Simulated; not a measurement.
# How long does CCSD(T) take for C4H5AlF3N?

C4H5AlF3N has 14 atoms, and is taken here as neutral and with spin multiplicity 1. A run at the CCSD(T)/def2-SVP level (155 basis functions) needed 2.7 min, on 2 threads of an Intel Xeon at 2.5 GHz (Skylake/Cascade Lake).

Neighbour distances include: Al–F 2.06 Å, Al–C 1.95 to 2.09 Å, C–F 1.32 to 1.52 Å, C–N 1.17 Å. Single points, computed with an electronic-structure code. Each one ran with 2 threads of an Intel Xeon at 2.5 GHz (Skylake/Cascade Lake).

| Method | Basis | Energy (hartree) | Correlation energy (hartree) | Wall time | Notes |
| --- | --- | --- | --- | --- | --- |
| MP2 | def2-TZVPP (360 functions) | −750.94958 | −1.66557 | 49 s | 13 frozen orbitals |
| CCSD(T) | def2-SVP (155 functions) | −749.98445 | −1.39488 | 2.7 min | 13 frozen orbitals |

No ratio is drawn from the two times, since the runs differ in settings.

Another geometry was used too. Neighbour distances include: Al–F 2.10 Å, Al–C 1.97 to 2.09 Å, C–F 1.33 to 1.42 Å, C–N 1.14 Å. Single point, run with an electronic-structure code. Settings: def2-SVP (155 functions); no search from other starts. r²SCAN-D4 took 6.9 s on 2 threads of an Intel Xeon at 2.5 GHz (Skylake/Cascade Lake). Result: energy −751.40532 hartree, HOMO–LUMO gap 5.96 eV.

The CCSD(T)/def2-SVP run was launched with `dft run input.yaml --threads 2 --pin off --max-ram 5220MiB --events-out events.jsonl --progress --plain --runs-dir runs`.

Each time is the wall time of a single run on a host shared with other jobs, which makes it rough. The program was a development build of December 2026, and later builds may differ in speed. Unless noted, its times include a search for a lower state from other starts. Results belong to these settings; their convergence is not shown here.
